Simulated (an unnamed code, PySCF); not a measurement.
# C4H7F3Se: results and run times by method

C4H7F3Se (SMILES C[Se]C(C)C(F)(F)F) has 15 atoms, and is taken here as neutral and with spin multiplicity 1. A run at the CCSD(T)/def2-SVP level (165 basis functions) finished in 2.1 min in the unnamed code, on 4 threads of an Arm Neoverse V1.

Neighbour distances: C–Se 1.95 to 1.97 Å, C–F 1.34 to 1.35 Å, C–C 1.52 Å, C–H 1.10 Å. Single points, computed with the unnamed code. Each one ran with 4 threads of an Arm Neoverse V1.

| Method | Basis | Energy (hartree) | Correlation energy (hartree) | Wall time | Notes |
| --- | --- | --- | --- | --- | --- |
| MP2 | def2-TZVPP (363 functions) | −2855.61441 | −1.70245 | 17 s | 16 frozen orbitals |
| CCSD(T) | def2-SVP (165 functions) | −2854.50089 | −1.43390 | 2.1 min | 16 frozen orbitals |

No ratio is drawn from the two times, since the runs differ in settings.

Another geometry was used too. Neighbour distances: C–Se 1.96 to 1.99 Å, C–F 1.34 Å, C–C 1.51 to 1.52 Å, C–H 1.09 Å. TDDFT calculation with polarisability and fields on a grid, run with PySCF 2.14.0 (with in-house routines). Settings: def2-SVPD (246 functions); density fitting; PBE0 (6 singlets and 2 triplets). Result: lowest singlet excitation 4.67 eV, HOMO–LUMO gap 6.25 eV.

Another geometry was used too. Neighbour distances: C–Se 1.96 to 1.99 Å, C–F 1.34 to 1.35 Å, C–C 1.51 to 1.52 Å, C–H 1.09 to 1.10 Å. Single point, run with the unnamed code. Settings: def2-SVP (165 functions); no search from other starts. r²SCAN-D4 took 3.9 s on 4 threads of an Arm Neoverse V1. Result: energy −2856.87677 hartree.

The CCSD(T)/def2-SVP run was launched with `dft run input.yaml --threads 4 --pin off --max-ram 7830MiB --events-out events.jsonl --progress --plain --runs-dir runs`.

Each time is the wall time of a single run on a host shared with other jobs, which makes it rough. The unnamed code was a development build of December 2026, and later builds may differ in speed. Unless noted, its times include a search for a lower state from other starts. Results belong to these settings; their convergence is not shown here.
